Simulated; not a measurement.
# The cost of calculations on GeSi2H6Cl2

GeSi2H6Cl2 (SMILES [SiH3][SiH2][GeH]([Cl])[Cl]) has 11 atoms, and is taken here as neutral and with spin multiplicity 1. A run at the r²SCAN-D4/def2-SVP level (134 basis functions) finished in 4.2 s, on 2 threads of an Arm Neoverse V2. Every run below took under ten seconds.

Neighbour distances include: Ge–Cl 2.15 Å, Ge–Si 2.40 Å, Si–Si 2.33 Å, Ge–H 1.56 Å. Single points, run with an electronic-structure code. Hardware for each run: 2 threads of an Arm Neoverse V2.
- r²SCAN-D4 (def2-SVP, 134 functions; no search from other starts): 4.2 s; energy −3579.23293 hartree, HOMO–LUMO gap 5.67 eV
- HF (STO-3G, 60 functions): 0.44 s; energy −3535.77681 hartree

No ratio is drawn from the two times, since the runs differ in settings.

The r²SCAN-D4/def2-SVP run was launched with `dft run input.yaml --threads 2 --pin off --max-ram 6090MiB --events-out events.jsonl --progress --plain --runs-dir runs`.

Times are wall-clock times, each measured once on a host shared with other jobs, which makes it rough. The program was a development build of December 2026, and later builds may differ in speed. Unless noted, its times include a search for a lower state from other starts. The results hold for the settings shown, and need not be converged.
